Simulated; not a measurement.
# How long does r²SCAN take for Al3Si2I?

The system is a periodic cell of composition Al3Si2I. A run at the r²SCAN level (6 atoms, 8×8×4 k mesh) needed 75 s, on 1 thread of an Arm Neoverse V2.

Cell: 6 atoms, space group P1, edges of 4.302, 4.336 and 8.111 Å, angles of 105.2°, 105° and 90°, 23.44 Å³ per atom. Single points with forces and stress, computed with an electronic-structure code. Settings: an 8×8×4 k mesh; no spin polarisation. Each one ran with 1 thread of an Arm Neoverse V2.
- PBE (plane waves to 420 eV with PAW; also bands on a path, DOS, Bader charges, populations and fields on a grid): 3.2 min; no gap, pressure 0.0 GPa, largest force 0.007 eV/Å
- r²SCAN (plane waves to 500 eV with PAW): 75 s; no gap, pressure −0.9 GPa, largest force 0.144 eV/Å

No ratio is drawn from the two times, since the runs differ in settings.

The r²SCAN run was launched with `dft run input.yaml --threads 1 --pin off --max-ram 2560MiB --backend cpu --events-out ev --progress --plain --runs-dir out`.

Each time is the wall time of a single run on a host shared with other jobs, which makes it rough. The times of the program are those of a development build of December 2026. The results hold for the settings shown, and need not be converged.
